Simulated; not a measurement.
# CH2BLiMg at 2 levels of theory: results, times and hardware

CH2BLiMg has 6 atoms, and is taken here as neutral and with spin multiplicity 1. A run at the r²SCAN-D4/def2-SVP level (65 basis functions) finished in 3.9 s, on 1 thread of an Intel Xeon at 2.5 GHz (Skylake/Cascade Lake).

Neighbour distances include: Li–Mg 2.51 Å, B–C 1.34 Å, Li–C 2.04 Å, C–H 1.08 Å. Single points, run with an electronic-structure code. Each one ran with 1 thread of an Intel Xeon at 2.5 GHz (Skylake/Cascade Lake).

| Method | Basis | Energy (hartree) | Wall time | Notes |
| --- | --- | --- | --- | --- |
| r²SCAN-D4 | def2-SVP (65 functions) | −271.47362 | 3.9 s | no search from other starts |
| HF | STO-3G (26 functions) | −267.31226 | 0.74 s |  |

No ratio is drawn from the two times, since the runs differ in settings.

The r²SCAN-D4/def2-SVP run was launched with `dft run input.yaml --threads 1 --pin off --max-ram 2610MiB --events-out events.jsonl --progress --plain --runs-dir runs`.

Times are wall-clock times, each measured once on a shared host, where other jobs can slow it. The program was a development build of December 2026, and later builds may differ in speed. Unless noted, its times include a search for a lower state from other starts. The results hold for the settings shown, and need not be converged.
